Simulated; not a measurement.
# The cost of calculations on C5H9N2O

C5H9N2O (SMILES COc1[nH+]ccn1C) has 17 atoms, and is taken here with a charge of +1 and with spin multiplicity 1. A run at the r²SCAN-D4/def2-SVP level (157 basis functions) finished in 1.9 s, on 4 threads of an Arm Neoverse V2. Every run below took under ten seconds.

Neighbour distances include: C–O 1.31 to 1.43 Å, C–N 1.34 to 1.44 Å, C–C 1.35 Å, N–H 1.01 Å. Single points, computed with an electronic-structure code. Each run used 4 threads of an Arm Neoverse V2.

| Method | Basis | Energy (hartree) | Wall time | Notes |
| --- | --- | --- | --- | --- |
| r²SCAN-D4 | def2-SVP (157 functions) | −379.95097 | 1.9 s | no search from other starts |
| HF | STO-3G (49 functions) | −373.45340 | 0.18 s |  |

No ratio is drawn from the two times, since the runs differ in settings.

The r²SCAN-D4/def2-SVP run was launched with `dft run input.yaml --threads 4 --pin off --max-ram 7830MiB --events-out events.jsonl --progress --plain --runs-dir runs`.

Each time is the wall time of a single run on a host shared with other jobs, which makes it rough. The program was a development build of December 2026, and later builds may differ in speed. Unless noted, its times include a search for a lower state from other starts. The results hold for the settings shown, and need not be converged.
